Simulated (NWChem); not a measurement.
# How long does MP2 take for CH4BN2?

CH4BN2 (SMILES N#C[BH2-]N) has 8 atoms, and is taken here with a charge of −1 and with spin multiplicity 1. A run at the MP2/def2-SVPD level (112 basis functions) needed 53 s in NWChem, on 1 thread of an Intel Xeon Platinum 8559C (Emerald Rapids). Every run below took under a minute.

Neighbour distances include: C–N 1.16 Å, B–N 1.57 Å, B–C 1.56 Å, N–H 1.02 Å. Single points with forces, computed with NWChem 7.3.0.

| Method | Basis | Energy (hartree) | Correlation energy (hartree) | HOMO–LUMO gap (eV) | Wall time | Hardware | Notes |
| --- | --- | --- | --- | --- | --- | --- | --- |
| HF | def2-SVP (76 functions) | −173.68347 | – | 13.99 | 7.5 s | 1 thread, Intel Xeon 6975P-C (Granite Rapids) |  |
| B3LYP | 6-311+G** (112 functions) | −174.99600 | – | 4.72 | 23 s | 1 thread, Intel Xeon 6975P-C (Granite Rapids) |  |
| PBE0 | def2-SVP (76 functions) | −174.57348 | – | 7.09 | 23 s | 1 thread, Intel Xeon 6975P-C (Granite Rapids) |  |
| MP2 | def2-SVPD (112 functions) | −174.29243 | −0.59250 | – | 53 s | 1 thread, Intel Xeon Platinum 8559C (Emerald Rapids) | 4 frozen orbitals |

No ratio to HF/def2-SVP is drawn for B3LYP/6-311+G**, PBE0/def2-SVP or MP2/def2-SVPD, since the runs differ in hardware or settings.

The MP2/def2-SVPD run was launched with `python run.py`.

Each time is the wall time of a single run on a shared host, where other jobs can slow it. The results hold for the settings shown, and need not be converged.
